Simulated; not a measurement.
# How long does CCSD(T) take for C2H8BNSn?

C2H8BNSn (SMILES BC(N)=[CH][SnH3]) has 13 atoms, and is taken here as neutral and with spin multiplicity 1. A run at the CCSD(T)/def2-TZVPP level (286 basis functions) needed 19 s, on one NVIDIA H100 GPU and 2 threads of an AMD EPYC 7R13 (Zen 3). Every run below took under a minute.

Neighbour distances include: Sn–C 2.12 Å, C–N 1.38 Å, C–C 1.36 Å, B–C 1.54 Å. Single points, computed with an electronic-structure code. Settings: core potential. Each run used one NVIDIA H100 GPU and 2 threads of an AMD EPYC 7R13 (Zen 3).

| Method | Basis | Energy (hartree) | Correlation energy (hartree) | HOMO–LUMO gap (eV) | Dipole (D) | Wall time | Notes |
| --- | --- | --- | --- | --- | --- | --- | --- |
| PBE-D4 | def2-TZVPP (286 functions) | −374.69955 | – | 2.46 | 1.27 | 12 s | also forces |
| r²SCAN-D4 | def2-TZVPP (286 functions) | −374.90200 | – | 2.86 | 1.25 | 11 s | also forces |
| B3LYP-D4 | def2-TZVPP (286 functions) | −375.02419 | – | 4.02 | 1.19 | 13 s | also forces |
| PBE0-D4 | def2-TZVPP (286 functions) | −374.73102 | – | 4.41 | – | 11 s |  |
| ωB97X-V | def2-TZVPP (286 functions) | −374.85498 | – | 8.73 | – | 15 s |  |
| B2PLYP | def2-TZVPP (286 functions) | −374.56149 | – | – | – | 11 s | 8 frozen orbitals |
| MP2 | def2-QZVPP (550 functions) | −374.10902 | −1.22870 | – | – | 14 s | 8 frozen orbitals |
| CCSD(T) | def2-TZVPP (286 functions) | −373.92507 | −1.05404 | – | – | 19 s | 8 frozen orbitals |

No ratio to PBE-D4/def2-TZVPP is drawn for the higher levels, because of different settings or a GPU on a shared host.

The CCSD(T)/def2-TZVPP run was launched with `dft run in.yaml --threads 2 --pin off --events-out ev --progress --plain --max-ram 32768MiB --backend cuda --devices 0, --max-vram 18GiB`.

Each time is the wall time of a single run on a host shared with other jobs, which makes it rough. Other jobs may have used the GPU too. The program was a development build of December 2026, and later builds may differ in speed. Unless noted, its times include a search for a lower state from other starts. Results belong to these settings; their convergence is not shown here.
